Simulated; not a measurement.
Sn7: results and run times by method

Sn7 has 7 atoms, and is taken here as neutral and with spin multiplicity 3, which need not be its ground state. A run at the PBE0-D4/def2-SVP level (182 basis functions) took 97 s, on 4 threads of an Arm Neoverse V1.

Neighbour distances: Sn–Sn 3.07 to 3.22 Å. Single points, run with an electronic-structure code. Settings: def2-SVP (182 functions); unrestricted; no search from other starts; core potential. Hardware for each run: 4 threads of an Arm Neoverse V1.

Method     Energy (hartree)  Wall time  Notes
PBE-D4     −1500.39256       78 s       started from an earlier run
r²SCAN-D4  −1500.92365       77 s       started from an earlier run
PBE0-D4    −1500.42343       97 s

No ratio to PBE-D4 is drawn for r²SCAN-D4 or PBE0-D4, because of different settings or a start from an earlier run.

The PBE0-D4 run was launched with:
    dft run in.yaml --threads 4 --pin off --events-out ev --progress --plain --max-ram 4787MiB

Each time is the wall time of a single run on a host shared with other jobs, which makes it rough. The times of the program are those of a development build of December 2026. Results belong to these settings; their convergence is not shown here.
